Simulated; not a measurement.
# Timings for C6H12Ge: LDA, CCSD(T) and more

C6H12Ge has 19 atoms, and is taken here as neutral and with spin multiplicity 1. A run at the CCSD(T)/def2-SVP level (176 basis functions) took 96 s, on 4 threads of an Arm Neoverse V2, building on an earlier run. Every run below took under five minutes.

Neighbour distances: Ge–C 1.99 Å, C–C 1.35 to 1.49 Å, Ge–H 1.55 Å, C–H 1.10 to 1.11 Å. Single points, run with an electronic-structure code. Settings: no search from other starts; started from an earlier run. Each run used 4 threads of an Arm Neoverse V2.

| Method | Basis | Energy (hartree) | Correlation energy (hartree) | HOMO–LUMO gap (eV) | Wall time | Notes |
| --- | --- | --- | --- | --- | --- | --- |
| LDA | def2-TZVP (306 functions) | −2307.49687 | – | 4.44 | 2.3 s |  |
| BLYP-D4 | def2-TZVP (306 functions) | −2312.85647 | – | 4.48 | 3.7 s |  |
| r²SCAN-D4 | def2-TZVP (306 functions) | −2312.74277 | – | 4.89 | 8.0 s |  |
| HF | def2-TZVP (306 functions) | −2309.59499 | – | 12.41 | 4.6 s |  |
| PBE0-D4 | def2-TZVP (306 functions) | −2312.35262 | – | 6.50 | 7.0 s |  |
| MP2 | def2-TZVP (306 functions) | −2310.82489 | −1.22988 | – | 7.5 s | 15 frozen orbitals |
| RPA@PBE | def2-TZVP (306 functions) | −2311.53774 | −2.02660 | – | 12 s | 15 frozen orbitals |
| CCSD(T) | def2-SVP (176 functions) | −2310.25126 | −1.17255 | – | 96 s | 15 frozen orbitals |

No ratio to LDA/def2-TZVP is drawn for the higher levels, because of different settings or a start from an earlier run.

The CCSD(T)/def2-SVP run was launched with `dft run in.yaml --threads 4 --pin off --events-out ev --progress --plain --max-ram 8704MiB`.

Times are wall-clock times, each measured once on a shared host, where other jobs can slow it. The program was a development build of December 2026, and later builds may differ in speed. Results belong to these settings; their convergence is not shown here.
